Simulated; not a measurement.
# What PBE and RPA@PBE cost for Ti2O2

Ti2O2 has 4 atoms, and is taken here as neutral and with spin multiplicity 5, which need not be its ground state. A run at the RPA@PBE/def2-TZVP level (152 basis functions) finished in 6.5 s, on 4 threads of an Arm Neoverse V1, building on an earlier run.

Neighbour distances: Ti–Ti 2.39 Å, Ti–O 1.81 to 1.90 Å. Single points, run with an electronic-structure code. Settings: unrestricted; no search from other starts. Hardware for each run: 4 threads of an Arm Neoverse V1.

| Method | Basis | Energy (hartree) | Correlation energy (hartree) | Wall time | Notes |
| --- | --- | --- | --- | --- | --- |
| PBE-D4 | def2-TZVP (152 functions) | −1848.93578 | – | 4.6 s | started from an earlier run |
| r²SCAN-D4 | def2-TZVP (152 functions) | −1849.38589 | – | 57 s | started from an earlier run |
| HF | 6-31G (72 functions) | −1846.45788 | – | 3.3 s |  |
| B3LYP-D4 | def2-TZVP (152 functions) | −1849.53318 | – | 12 s | started from an earlier run |
| BHLYP-D4 | def2-TZVP (152 functions) | −1849.35498 | – | 14 s | started from an earlier run |
| PBE0-D4 | def2-TZVP (152 functions) | −1848.93550 | – | 13 s | started from an earlier run |
| B2PLYP | def2-TZVP (152 functions) | −1849.04103 | – | 15 s | 12 frozen orbitals; started from an earlier run |
| RPA@PBE | def2-TZVP (152 functions) | −1848.29992 | −1.83944 | 6.5 s | 12 frozen orbitals; started from an earlier run |

No ratio to PBE-D4/def2-TZVP is drawn for the higher levels, because of a start from an earlier run.

The RPA@PBE/def2-TZVP run was launched with `dft run in.yaml --threads 4 --pin off --events-out ev --progress --plain --max-ram 3916MiB`.

Each time is the wall time of a single run on a shared host, where other jobs can slow it. The times of the program are those of a development build of December 2026. Results belong to these settings; their convergence is not shown here.
